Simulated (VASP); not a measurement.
# Be2TeO: results and run times by method

The system is a periodic cell of composition Be2TeO. A run at the r²SCAN level (32 atoms, 2×2×2 k mesh) took 27 min in VASP, with 1 MPI rank on an AMD EPYC (Zen 5).

Cell: 32 atoms, space group P1, edges of 6.881, 6.881 and 9.196 Å, angles of 90°, 13.61 Å³ per atom. Single point with forces and stress, computed with VASP 6.6.1. Settings: plane waves to 520 eV with PAW (Be, O, Te); a 2×2×2 k mesh; no spin polarisation. PBEsol took 11 min with 1 MPI rank on an Intel Xeon. Result: no gap, pressure 0.3 GPa, largest force 1.861 eV/Å.

The forces show that the atoms are well away from equilibrium.

Another cell: 32 atoms, space group P1, edges of 6.884, 6.884 and 9.200 Å, angles of 90°, 13.63 Å³ per atom. Single point with forces, stress and fields on a grid, computed with VASP 6.6.1. Settings: plane waves to 580 eV with PAW (Be, O, Te); a 2×2×2 k mesh; no spin polarisation. r²SCAN took 27 min with 1 MPI rank on an AMD EPYC (Zen 5). Result: gap 0.07 eV, pressure 1.0 GPa, largest force 0.902 eV/Å.

The forces show that the atoms are well away from equilibrium. The time of r²SCAN includes a first step with PBE, which took 7.0 min.

Each step of the r²SCAN run was launched with `mpirun -np 1 vasp_std > vasp.out`.

Times are wall-clock times, each measured once on a shared host, where other jobs can slow it. Gaps are read on the k mesh, which can miss the band edges. The 2×2×2 mesh is coarse, and a denser one would cost more. The results hold for the settings shown, and need not be converged.
